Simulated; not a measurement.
# How long does CCSD(T) take for CHAlNSe?

CHAlNSe (SMILES [C-]#[N+][Al][SeH]) has 5 atoms, and is taken here as neutral and with spin multiplicity 2. A run at the CCSD(T)/def2-SVP level (83 basis functions) took 23 s, on 1 thread of an Arm Neoverse V1. Every run below took under a minute.

Neighbour distances: Al–Se 2.32 Å, Al–N 1.82 Å, C–N 1.18 Å, Se–H 1.47 Å. Single points, computed with an electronic-structure code. Settings: unrestricted. Each one ran with 1 thread of an Arm Neoverse V1.
- MP2 (def2-TZVPP, 166 functions; 16 frozen orbitals): 11 s; energy −2735.38404 hartree, correlation energy −0.63763 hartree
- CCSD(T) (def2-SVP, 83 functions; 16 frozen orbitals): 23 s; energy −2734.82578 hartree, correlation energy −0.57320 hartree

No cost ratio is given, since the runs differ in settings.

Another geometry was used too. Neighbour distances: Al–Se 2.36 Å, Al–N 1.82 Å, C–N 1.18 Å, Se–H 1.44 Å. Single point, computed with an electronic-structure code. Settings: def2-SVP (83 functions); unrestricted; no search from other starts. r²SCAN-D4 took 5.7 s on 1 thread of an Arm Neoverse V1. Result: energy −2736.91635 hartree.

The CCSD(T)/def2-SVP run was launched with `dft run input.yaml --threads 1 --pin off --max-ram 2610MiB --events-out events.jsonl --progress --plain --runs-dir runs`.

Times are wall-clock times, each measured once on a host shared with other jobs, which makes it rough. The program was a development build of December 2026, and later builds may differ in speed. Unless noted, its times include a search for a lower state from other starts. Results belong to these settings; their convergence is not shown here.
